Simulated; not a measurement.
# LiBa5Nb4O15 at 2 levels of theory: results, times and hardware

The system is a periodic cell of composition LiBa5Nb4O15. A run at the r²SCAN level (25 atoms, 7×7×7 k mesh) finished in 6.2 min, on 2 threads of an Arm Neoverse N1.

Starting cell: 25 atoms, space group R-3m, edges of 12.354 Å, angles of 27.2°, 13.86 Å³ per atom. Relaxation of the atoms, run with an electronic-structure code. Further output: populations and field gradients. Settings: plane waves to 420 eV with PAW; a 7×7×7 k mesh; no spin polarisation. PBE took 12 min on 2 threads of an Arm Neoverse N1. Result: no gap.

Cell: 25 atoms, space group R-3m, edges of 12.354 Å, angles of 27.2°, 13.86 Å³ per atom. Single point with forces, stress, populations and field gradients, computed with an electronic-structure code. Settings: plane waves to 500 eV with PAW; a 7×7×7 k mesh; no spin polarisation. r²SCAN took 6.2 min on 2 threads of an Arm Neoverse N1. Result: no gap, pressure −0.2 GPa, largest force 0.290 eV/Å.

The r²SCAN run was launched with `dft run input.yaml --threads 2 --pin off --max-ram 5120MiB --backend cpu --events-out ev --progress --plain --runs-dir out`.

Each time is the wall time of a single run on a host shared with other jobs, which makes it rough. The program was a development build of December 2026, and later builds may differ in speed. Results belong to these settings; their convergence is not shown here.
